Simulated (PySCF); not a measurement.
# C11H12BF2NO2SSi at 3 levels of theory: results, times and hardware

C11H12BF2NO2SSi (SMILES C[Si]1(C)OB(O)c2cc(F)c(SCCC#N)c(F)c21) has 31 atoms, and is taken here as neutral and with spin multiplicity 1. An NMR calculation at the B3LYP/pcSseg-1 level (397 basis functions) finished in 11 min in PySCF, on 1 thread of an Intel Xeon Platinum 8259CL (Cascade Lake).

Neighbour distances include: Si–O 1.65 Å, C–S 1.77 to 1.83 Å, Si–C 1.90 Å, C–F 1.35 Å. NMR calculations, computed with PySCF 2.14.0 (with in-house routines). Settings: pcSseg-1 (397 functions); density fitting. Each one ran with 1 thread of an Intel Xeon Platinum 8259CL (Cascade Lake).

| Method | Mean C shielding (ppm) | Mean H shielding (ppm) | HOMO–LUMO gap (eV) | Wall time | Notes |
| --- | --- | --- | --- | --- | --- |
| PBE | 88.4 | 29.47 | 3.47 | 9.4 min |  |
| B3LYP | 85.7 | 29.68 | 4.96 | 11 min |  |
| PBE0 | 91.5 | 29.53 | 5.33 | 9.9 min | also fields on a grid |

No ratio to PBE is drawn for B3LYP or PBE0, because of different settings or possibly different loads on the hosts. A busy host probably lengthened the runs of PBE, B3LYP and PBE0.

Each time is the wall time of a single run on a host shared with other jobs, which makes it rough. Results belong to these settings; their convergence is not shown here.
